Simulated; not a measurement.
# What r²SCAN and CCSD(T) cost for C5H2BrN3

C5H2BrN3 (SMILES N#Cc1cncnc1Br) has 11 atoms, and is taken here as neutral and with spin multiplicity 1. A run at the CCSD(T)/def2-SVP level (154 basis functions) needed 92 s, on 2 threads of an Intel Xeon at 2.7 GHz. Every run below took under five minutes.

Neighbour distances: C–Br 1.88 Å, C–N 1.16 to 1.33 Å, C–C 1.40 to 1.43 Å, C–H 1.10 Å. Single points, computed with an electronic-structure code. Each run used 2 threads of an Intel Xeon at 2.7 GHz.
- PBE0 (def2-SVPD, 217 functions; also forces): 16 s; energy −2928.85491 hartree, HOMO–LUMO gap 5.79 eV, dipole 2.43 D
- MP2 (def2-TZVPP, 324 functions; 17 frozen orbitals): 27 s; energy −2927.98063 hartree, correlation energy −1.60784 hartree
- CCSD(T) (def2-SVP, 154 functions; 17 frozen orbitals): 92 s; energy −2927.05716 hartree, correlation energy −1.40400 hartree

No ratio to PBE0/def2-SVPD is drawn for MP2/def2-TZVPP or CCSD(T)/def2-SVP, since the runs differ in settings.

Another geometry was used too. Neighbour distances: C–Br 1.89 Å, C–N 1.15 to 1.32 Å, C–C 1.40 to 1.41 Å, C–H 1.08 Å. Single point, run with an electronic-structure code. Settings: def2-SVP (154 functions); no search from other starts. r²SCAN-D4 took 3.9 s on 2 threads of an Intel Xeon at 2.7 GHz. Result: energy −2929.33482 hartree, HOMO–LUMO gap 3.76 eV.

The CCSD(T)/def2-SVP run was launched with `dft run input.yaml --threads 2 --pin off --max-ram 5220MiB --events-out events.jsonl --progress --plain --runs-dir runs`.

Each time is the wall time of a single run on a shared host, where other jobs can slow it. The program was a development build of December 2026, and later builds may differ in speed. Unless noted, its times include a search for a lower state from other starts. Results belong to these settings; their convergence is not shown here.
